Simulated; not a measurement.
# C2H8GeO3Si: results and run times by method

C2H8GeO3Si (SMILES [SiH3][O][GeH]1[CH2]OC[O]1) has 15 atoms, and is taken here as neutral and with spin multiplicity 1. A run at the CCSD(T)/def2-SVP level (160 basis functions) took 68 s, on 4 threads of an Arm Neoverse V1. Every run below took under five minutes.

Neighbour distances include: Ge–O 1.77 to 1.80 Å, Ge–C 1.97 Å, Si–O 1.67 Å, C–O 1.40 to 1.41 Å. Single points, run with an electronic-structure code. Each one ran with 4 threads of an Arm Neoverse V1.
- MP2 (def2-TZVPP, 357 functions; 19 frozen orbitals): 13 s; energy −2670.90769 hartree, correlation energy −1.41487 hartree
- CCSD(T) (def2-SVP, 160 functions; 19 frozen orbitals): 68 s; energy −2669.97705 hartree, correlation energy −1.22771 hartree

No cost ratio is given, since the runs differ in settings.

Another geometry was used too. Neighbour distances include: Ge–O 1.73 to 1.79 Å, Ge–C 2.02 Å, Si–O 1.64 Å, C–O 1.39 to 1.40 Å. Single point, computed with an electronic-structure code. Settings: def2-SVP (160 functions); no search from other starts. r²SCAN-D4 took 2.7 s on 4 threads of an Arm Neoverse V1. Result: energy −2672.46468 hartree.

The CCSD(T)/def2-SVP run was launched with `dft run input.yaml --threads 4 --pin off --max-ram 7830MiB --events-out events.jsonl --progress --plain --runs-dir runs`.

Each time is the wall time of a single run on a shared host, where other jobs can slow it. The times of the program are those of a development build of December 2026. Unless noted, its times include a search for a lower state from other starts. Results belong to these settings; their convergence is not shown here.
